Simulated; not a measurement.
# How long does CCSD(T) take for C3H13BO4Si?

C3H13BO4Si has 22 atoms, and is taken here as neutral and with spin multiplicity 1. A run at the CCSD(T)/def2-TZVPP level finished in 30 s, on one NVIDIA H100 GPU and 4 threads of an AMD EPYC 7R13 (Zen 3).

Neighbour distances include: Si–O 1.63 to 1.69 Å, B–O 1.77 Å, B–C 1.61 Å, O–H 0.96 Å. Single points, run with an electronic-structure code. Settings: def2-TZVPP. Each one ran with one NVIDIA H100 GPU and 4 threads of an AMD EPYC 7R13 (Zen 3).

| Method | Energy (hartree) | Dipole (D) | Wall time | Notes |
| --- | --- | --- | --- | --- |
| PBE-D4 | −737.15367 | 2.19 | 12 s | also forces |
| r²SCAN-D4 | −737.57456 | 2.17 | 12 s | also forces |
| B3LYP-D4 | −737.89412 | 2.18 | 15 s | also forces |
| PBE0-D4 | −737.21441 | 2.16 | 9.5 s | also forces |
| ωB97M-V | −737.64010 | 2.19 | 15 s | also forces |
| B2PLYP | −737.37569 | – | 13 s |  |
| MP2 | −736.42709 | – | 9.3 s |  |
| CCSD(T) | −736.55205 | – | 30 s |  |

No ratio to PBE-D4 is drawn for the higher levels, because of different settings or a GPU on a shared host.

Times are wall-clock times, each measured once on a host shared with other jobs, which makes it rough. Other jobs may have used the GPU too. The times of the program are those of a development build of December 2026. Unless noted, its times include a search for a lower state from other starts. The results hold for the settings shown, and need not be converged.
